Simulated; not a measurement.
# What PBE and PBE0 cost for Ga7

Ga7 has 7 atoms, and is taken here with a charge of −1 and with spin multiplicity 1. A run at the PBE0-D4/def2-TZVP level (336 basis functions) finished in 34 s, on 4 threads of an Arm Neoverse V2. Every run below took under a minute.

Neighbour distances: Ga–Ga 2.52 to 2.88 Å. Single points, computed with an electronic-structure code. Settings: def2-TZVP (336 functions); no search from other starts. Each run used 4 threads of an Arm Neoverse V2.

| Method | Energy (hartree) | HOMO–LUMO gap (eV) | Wall time | Notes |
| --- | --- | --- | --- | --- |
| PBE-D4 | −13472.20872 | 0.34 | 9.0 s | started from an earlier run |
| B97M-V | −13471.57825 | 0.42 | 37 s | started from an earlier run |
| PBE0-D4 | −13472.44012 | 1.46 | 34 s |  |

No ratio to PBE-D4 is drawn for B97M-V or PBE0-D4, because of different settings or a start from an earlier run. The highest filled level lies above zero in at least one run, where the extra charge is then held only by the finite basis.

The PBE0-D4 run was launched with `dft run in.yaml --threads 4 --pin off --events-out ev --progress --plain --max-ram 6963MiB`.

Times are wall-clock times, each measured once on a shared host, where other jobs can slow it. The times of the program are those of a development build of December 2026. The results hold for the settings shown, and need not be converged.
